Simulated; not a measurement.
# What PBE and HSE06 cost for Ti24ZnC4H10O48

The system is a slab of composition Ti24ZnC4H10O48. A run at the HSE06-D3(BJ) level (87 atoms, 3×2×1 k mesh) finished in 61 s, on one NVIDIA H100 GPU and 4 threads of an AMD EPYC 7R13 (Zen 3). Every run below took under five minutes.

Cell: 87 atoms, edges of 6.497, 8.877 and 27.775 Å, angles of 90°. Single points, computed with an electronic-structure code. Settings: a 3×2×1 k mesh; no spin polarisation. Each one ran with one NVIDIA H100 GPU and 4 threads of an AMD EPYC 7R13 (Zen 3).
- PBE (plane waves to 420 eV with PAW; also forces): 3.7 s; gap 1.53 eV, largest force 3.547 eV/Å
- PBEsol (plane waves to 420 eV with PAW; also forces): 6.1 s; gap 1.43 eV, largest force 3.481 eV/Å
- r²SCAN (plane waves to 500 eV with PAW; also forces): 14 s; gap 1.80 eV, largest force 3.732 eV/Å
- HSE06-D3(BJ) (plane waves to 420 eV with PAW): 61 s; gap 2.78 eV

No ratio to PBE is drawn for r²SCAN or HSE06-D3(BJ), since the runs differ in settings. From PBE to HSE06-D3(BJ) the gap goes from 1.53 to 2.78 eV. The forces show that the atoms are well away from equilibrium.

Each time is the wall time of a single run on a host shared with other jobs, which makes it rough. Other jobs may have used the GPU too. The times of the program are those of a development build of December 2026. Gaps lie between the cell's highest filled and lowest empty level on the k mesh. Results belong to these settings; their convergence is not shown here.
